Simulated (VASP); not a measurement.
AlSi15C15N at 2 levels of theory: results, times and hardware

The system is a periodic cell of composition AlSi15C15N. A run at the HSE06 level (96 atoms, 1×1×1 k mesh) finished in 3.6 min in VASP, on one NVIDIA H100 GPU and 1 MPI rank on an Intel Xeon Platinum 8481C (Sapphire Rapids).

Cell: 96 atoms, space group P1, edges of 9.239, 10.674 and 10.092 Å, angles of 90°, 10.37 Å³ per atom. Single points with forces and stress, computed with VASP 6.6.1. Settings: no spin polarisation.

Method  Basis                       k mesh         Gap (eV)  Pressure (GPa)  Largest force (eV/Å)  Wall time  Hardware                                                                   Notes
PBEsol  PAW (Al, C, N, Si), 700 eV  1×1×1 shifted  2.65      0.2             0.021                 17 min     1 MPI rank, Intel Xeon Platinum 8488C (Sapphire Rapids)                    symmetry off
HSE06   PAW (Al, C, N, Si), 520 eV  1×1×1          3.02      −1.6            0.228                 3.6 min    1 × NVIDIA H100 + 1 MPI rank, Intel Xeon Platinum 8481C (Sapphire Rapids)  PRECFOCK = Fast

No ratio is drawn from the two times, since the runs differ in hardware and settings. The time of HSE06 includes a first step with PBE, which took 43 s.

Each step of the HSE06 run was launched with:
    mpirun -np 1 vasp_gam > vasp.out

Each time is the wall time of a single run on a host shared with other jobs, which makes it rough. Other jobs may have used the GPU too. Gaps are read on the k mesh, which can miss the band edges. The results hold for the settings shown, and need not be converged.
